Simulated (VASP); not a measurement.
# What PBE and r²SCAN cost for Cu3P2

The system is a crystal of composition Cu3P2. A run at the r²SCAN level (10 atoms, 6×6×6 k mesh) needed 8.3 min in VASP, with 1 MPI rank on an Intel Xeon (Emerald Rapids).

Starting cell: 10 atoms, space group Pn-3m, edges of 5.384 Å, angles of 90°, 15.61 Å³ per atom. Relaxation of cell and atoms, run with VASP 6.6.1. Settings: plane waves to 600 eV with PAW (Cu, P); an 8×8×8 k mesh; no spin polarisation. PBE took 15 min with 1 MPI rank on an AMD EPYC (Zen 5). Result: relaxed volume 15.66 Å³/atom, no gap.

Another cell: 10 atoms, space group Pn-3m, edges of 5.422 Å, angles of 90°, 15.94 Å³ per atom. Single point, run with VASP 6.6.1. Settings: plane waves to 660 eV with PAW (Cu, P); a 6×6×6 k mesh; no spin polarisation. r²SCAN took 8.3 min with 1 MPI rank on an Intel Xeon (Emerald Rapids). Result: no gap, pressure −4.9 GPa.

The time of r²SCAN includes a first step with PBE, which took 2.8 min.

Each step of the r²SCAN run was launched with `mpirun -np 1 vasp_std > vasp.out`.

Each time is the wall time of a single run on a host shared with other jobs, which makes it rough. Results belong to these settings; their convergence is not shown here.
